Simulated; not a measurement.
# C4H8BN at 8 levels of theory: results, times and hardware

C4H8BN (SMILES C=C=NB(C)C) has 14 atoms, and is taken here as neutral and with spin multiplicity 1. A run at the CCSD(T)/def2-TZVPP level (298 basis functions) needed 19 min, on 4 threads of an Arm Neoverse V1.

Neighbour distances include: C–N 1.19 Å, C–C 1.31 Å, B–N 1.40 Å, B–C 1.57 Å. Single points, run with an electronic-structure code. Hardware for each run: 4 threads of an Arm Neoverse V1.

| Method | Basis | Energy (hartree) | Correlation energy (hartree) | HOMO–LUMO gap (eV) | Dipole (D) | Wall time | Notes |
| --- | --- | --- | --- | --- | --- | --- | --- |
| PBE-D4 | def2-TZVPP (298 functions) | −236.62607 | – | 4.16 | 0.06 | 3.5 s | also forces |
| r²SCAN-D4 | def2-TZVPP (298 functions) | −236.79807 | – | 4.62 | 0.16 | 6.0 s | also forces |
| B3LYP-D4 | def2-TZVPP (298 functions) | −236.97204 | – | 5.72 | 0.10 | 6.5 s | also forces |
| PBE0-D4 | def2-TZVPP (298 functions) | −236.65117 | – | 6.12 | – | 3.8 s |  |
| ωB97X-V | def2-TZVPP (298 functions) | −236.86431 | – | 10.43 | – | 10 s |  |
| B2PLYP | def2-TZVPP (298 functions) | −236.72385 | – | – | – | 8.0 s | 6 frozen orbitals |
| MP2 | def2-QZVPP (582 functions) | −236.38865 | −1.01795 | – | – | 37 s | 6 frozen orbitals |
| CCSD(T) | def2-TZVPP (298 functions) | −236.40686 | −1.04669 | – | – | 19 min | 6 frozen orbitals |

At the same numerical settings on the same kind of machine, r²SCAN-D4/def2-TZVPP took about 1.7 times as long as PBE-D4/def2-TZVPP, and B3LYP-D4/def2-TZVPP about 1.9 times. No ratio to PBE-D4/def2-TZVPP is drawn for the other higher levels, since the runs differ in settings.

The CCSD(T)/def2-TZVPP run was launched with `dft run in.yaml --threads 4 --pin off --events-out ev --progress --plain --max-ram 10444MiB`.

Times are wall-clock times, each measured once on a shared host, where other jobs can slow it. The times of the program are those of a development build of December 2026. Unless noted, its times include a search for a lower state from other starts. The results hold for the settings shown, and need not be converged.
